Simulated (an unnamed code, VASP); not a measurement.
Si31C33: results and run times by method

The system is a supercell of composition Si31C33 with a charge of +2 per cell. A run at the HSE06 level (64 atoms, 1×1×1 shifted k mesh) took 4.1 min in the unnamed code, on 7 threads of an Arm Neoverse V2.

Cell: 64 atoms, edges of 8.714 Å, angles of 90°, 10.34 Å³ per atom. Single point with forces, populations and analysis of states, run with the unnamed code. Settings: plane waves to 420 eV with PAW; a 1×1×1 shifted k mesh; spin-polarised; symmetry off. HSE06 took 4.1 min on 7 threads of an Arm Neoverse V2. Result: largest force 0.141 eV/Å.

At one k point in this cell, the results of HSE06 may be off.

Cell: 64 atoms, edges of 8.714 Å, angles of 90°, 10.34 Å³ per atom. Its atoms' positions may differ from those above. Single point with forces and stress, computed with VASP 6.6.1. Settings: plane waves to 520 eV with PAW (C, Si); a 1×1×1 shifted k mesh; no spin polarisation; symmetry off; PBEsol. Result: largest force 0.306 eV/Å.

A busy host probably lengthened the run of PBEsol.

The HSE06 run was launched with:
    dft run in.yaml --threads 7 --pin off --max-ram 13300MiB --runs-dir r --events-out ev --progress --plain

Times are wall-clock times, each measured once on a host shared with other jobs, which makes it rough. The times of the unnamed code are those of a development build of December 2026. With spin, its times can include a search for a lower state. The 1×1×1 mesh is coarse, and a denser one would cost more. The results hold for the settings shown, and need not be converged.
